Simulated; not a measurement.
# Y32N32H at 2 levels of theory: results, times and hardware

The system is a supercell of composition Y32N32H. A run at the HSE06 level (65 atoms, 1×1×1 shifted k mesh) finished in 29 s, on one NVIDIA GB200 GPU and 8 threads of an Arm Neoverse V2.

Cell: 65 atoms, edges of 9.713 Å, angles of 90°, 14.10 Å³ per atom. Single points with forces, populations and analysis of states, computed with an electronic-structure code. Settings: a 1×1×1 shifted k mesh; spin-polarised; symmetry off. Each one ran with one NVIDIA GB200 GPU and 8 threads of an Arm Neoverse V2.
- r²SCAN (plane waves to 500 eV with PAW): 6.7 s; gap 0.46 eV, largest force 0.111 eV/Å, net moment 1.00 μB
- HSE06 (plane waves to 420 eV with PAW): 29 s; gap 0.98 eV, largest force 0.031 eV/Å, net moment 1.00 μB

No ratio is drawn from the two times, since the runs differ in settings.

The HSE06 run was launched with `dft run in.yaml --threads 8 --pin off --max-ram 118750MiB --runs-dir r --events-out ev --progress --plain --backend cuda --devices 0, --max-vram 170GiB`.

Each time is the wall time of a single run on a shared host, where other jobs can slow it. Other jobs may have used the GPU too. The times of the program are those of a development build of December 2026. With spin, its times can include a search for a lower state. Gaps lie between the cell's highest filled and lowest empty level on the k mesh. The results hold for the settings shown, and need not be converged.
